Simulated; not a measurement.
# The cost of calculations on W36H2

The system is a slab of composition W36H2. A run at the r²SCAN level (38 atoms, 4×4×1 k mesh) finished in 28 s, on one NVIDIA H100 GPU and 2 threads of an AMD EPYC 7R13 (Zen 3). Every run below took under a minute.

Cell: 38 atoms, edges of 9.480, 8.210 and 23.203 Å, angles of 90°, 90° and 54.7°. Single points with forces, computed with an electronic-structure code. Settings: a 4×4×1 k mesh; no spin polarisation. Hardware for each run: one NVIDIA H100 GPU and 2 threads of an AMD EPYC 7R13 (Zen 3).

| Method | Basis | Gap (eV) | Largest force (eV/Å) | Wall time |
| --- | --- | --- | --- | --- |
| PBE | PAW, 420 eV | none | 0.641 | 24 s |
| PBEsol | PAW, 420 eV | none | 0.786 | 31 s |
| r²SCAN | PAW, 500 eV | none | 0.723 | 28 s |

No ratio to PBE is drawn for r²SCAN, since the runs differ in settings. The forces show that the atoms are well away from equilibrium.

Each time is the wall time of a single run on a host shared with other jobs, which makes it rough. Other jobs may have used the GPU too. The times of the program are those of a development build of December 2026. Results belong to these settings; their convergence is not shown here.
